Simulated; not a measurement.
The cost of calculations on C3H6FGaO

C3H6FGaO has 12 atoms, and is taken here with a charge of +1 and with spin multiplicity 2. A run at the CCSD(T)/def2-TZVPP level (287 basis functions) finished in 73 s, on one NVIDIA H100 GPU and 2 threads of an AMD EPYC 7R13 (Zen 3). Every run below took under five minutes.

Neighbour distances include: Ga–O 1.82 Å, Ga–C 2.02 to 2.40 Å, C–F 1.40 Å, C–O 1.43 Å. Single points, computed with an electronic-structure code. Settings: unrestricted. Each run used one NVIDIA H100 GPU and 2 threads of an AMD EPYC 7R13 (Zen 3).

Method     Basis                       Energy (hartree)  Correlation energy (hartree)  Wall time  Notes
PBE-D4     def2-TZVPP (287 functions)  −2217.00957       –                             14 s
r²SCAN-D4  def2-TZVPP (287 functions)  −2217.46213       –                             15 s
B3LYP-D4   def2-TZVPP (287 functions)  −2217.67771       –                             12 s
PBE0-D4    def2-TZVPP (287 functions)  −2217.04759       –                             15 s
ωB97M-V    def2-TZVPP (287 functions)  −2217.39814       –                             29 s
B2PLYP     def2-TZVPP (287 functions)  −2217.03264       –                             30 s       14 frozen orbitals
MP2        def2-QZVPP (554 functions)  −2215.94467       −1.46697                      13 s       14 frozen orbitals
CCSD(T)    def2-TZVPP (287 functions)  −2215.65972       −1.23492                      73 s       14 frozen orbitals

No ratio to PBE-D4/def2-TZVPP is drawn for the higher levels, because of different settings or searches for a lower state. The T1 diagnostic reaches 0.058, so coupled cluster is less dependable here than usual.

The CCSD(T)/def2-TZVPP run was launched with:
    dft run in.yaml --threads 2 --pin off --events-out ev --progress --plain --max-ram 32768MiB --backend cuda --devices 0, --max-vram 18GiB

Times are wall-clock times, each measured once on a shared host, where other jobs can slow it. Other jobs may have used the GPU too. The program was a development build of December 2026, and later builds may differ in speed. Unless noted, its times include a search for a lower state from other starts. Results belong to these settings; their convergence is not shown here.
